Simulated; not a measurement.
# How long does CCSD(T) take for C4H6BBrSi?

C4H6BBrSi (SMILES B[Si]1(Br)C=CC=C1) has 13 atoms, and is taken here as neutral and with spin multiplicity 1. A run at the CCSD(T)/def2-SVP level (150 basis functions) took 72 s, on 2 threads of an Arm Neoverse V2. Every run below took under five minutes.

Neighbour distances include: Si–Br 2.24 Å, Si–C 1.87 to 1.88 Å, B–Si 2.00 Å, C–C 1.36 to 1.48 Å. Single points, computed with an electronic-structure code. Hardware for each run: 2 threads of an Arm Neoverse V2.
- MP2 (def2-TZVPP, 329 functions; 19 frozen orbitals): 22 s; energy −3042.17248 hartree, correlation energy −1.11226 hartree
- CCSD(T) (def2-SVP, 150 functions; 19 frozen orbitals): 72 s; energy −3041.45285 hartree, correlation energy −1.00945 hartree

No cost ratio is given, since the runs differ in settings.

Another geometry was used too. Neighbour distances include: Si–Br 2.27 Å, Si–C 1.90 Å, B–Si 1.94 Å, C–C 1.34 to 1.45 Å. Single point, run with an electronic-structure code. Settings: def2-SVP (150 functions); no search from other starts. r²SCAN-D4 took 4.8 s on 2 threads of an Arm Neoverse V2. Result: energy −3043.82246 hartree, HOMO–LUMO gap 2.43 eV.

The CCSD(T)/def2-SVP run was launched with `dft run input.yaml --threads 2 --pin off --max-ram 5220MiB --events-out events.jsonl --progress --plain --runs-dir runs`.

Each time is the wall time of a single run on a shared host, where other jobs can slow it. The times of the program are those of a development build of December 2026. Unless noted, its times include a search for a lower state from other starts. The results hold for the settings shown, and need not be converged.
